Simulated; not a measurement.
Timings for Ga31O48: PBE, HSE06 and more

The system is a supercell of composition Ga31O48 with a charge of −3 per cell. A run at the HSE06 level (79 atoms, 1×1×1 k mesh) took 11 s, on one NVIDIA H100 GPU and 4 threads of an AMD EPYC 7R13 (Zen 3), building on an earlier run. Every run below took under a minute.

Cell: 79 atoms, edges of 10.798 Å, angles of 55.9°, 10.19 Å³ per atom. Single points with forces, computed with an electronic-structure code. Settings: a 1×1×1 k mesh; no spin polarisation. Each one ran with one NVIDIA H100 GPU and 4 threads of an AMD EPYC 7R13 (Zen 3).

Method  Basis                         Gap (eV)  Largest force (eV/Å)  Wall time  Notes
PBE     PAW (an earlier set), 420 eV  2.04      0.005                 2.3 s      started from an earlier run
r²SCAN  PAW (an earlier set), 500 eV  2.69      0.378                 3.0 s
HSE06   PAW (an earlier set), 420 eV  3.83      0.513                 11 s       started from an earlier run; also populations and analysis of states

No ratio to PBE is drawn for r²SCAN or HSE06, since the runs differ in settings. The gap is 1.79 eV wider with HSE06 than with PBE.

Times are wall-clock times, each measured once on a shared host, where other jobs can slow it. Other jobs may have used the GPU too. The times of the program are those of a development build of December 2026. Gaps lie between the cell's highest filled and lowest empty level on the k mesh. The 1×1×1 mesh is coarse, and a denser one would cost more. The results hold for the settings shown, and need not be converged.
